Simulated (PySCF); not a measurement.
# NbH2SO2F: results and run times by method

NbH2SO2F (SMILES [OH][Nb]([OH])([F])=[S]) has 7 atoms, and is taken here as neutral and with spin multiplicity 1. A run at the B3LYP/def2-SVP level (101 basis functions) finished in 63 s in PySCF, on 1 thread of an Intel Xeon at 2.7 GHz.

Neighbour distances: Nb–S 2.14 Å, Nb–F 1.86 Å, Nb–O 1.88 Å, O–H 0.96 Å. Single points, computed with PySCF 2.14.0. Each run used 1 thread of an Intel Xeon at 2.7 GHz.
- r²SCAN (def2-TZVP, 182 functions; core potential; also forces): 3.6 min; energy −706.94214 hartree, HOMO–LUMO gap 4.32 eV, dipole 2.24 D
- HF (def2-SVP, 101 functions; core potential; also forces): 18 s; energy −704.10316 hartree, HOMO–LUMO gap 12.18 eV, dipole 2.39 D
- B3LYP (def2-SVP, 101 functions; core potential; also forces): 63 s; energy −706.61557 hartree, HOMO–LUMO gap 5.57 eV, dipole 2.28 D
- M06-2X (def2-TZVP, 182 functions; core potential; also forces): 4.4 min; energy −706.80803 hartree, HOMO–LUMO gap 7.97 eV, dipole 2.26 D
- PBE0 (def2-SVP, 101 functions; core potential; also forces): 67 s; energy −706.17315 hartree, HOMO–LUMO gap 6.02 eV, dipole 2.31 D
- B2PLYP (STO-3G, 53 functions; 22 frozen orbitals): 18 s; energy −4358.92587 hartree

At the same numerical settings on the same kind of machine, M06-2X/def2-TZVP took about 1.2 times as long as r²SCAN/def2-TZVP. No ratio to r²SCAN/def2-TZVP is drawn for B3LYP/def2-SVP, PBE0/def2-SVP or B2PLYP/STO-3G, since the runs differ in settings.

The B3LYP/def2-SVP run was launched with `OMP_NUM_THREADS=1 python job.py`.

Times are wall-clock times, each measured once on a host shared with other jobs, which makes it rough. The results hold for the settings shown, and need not be converged.
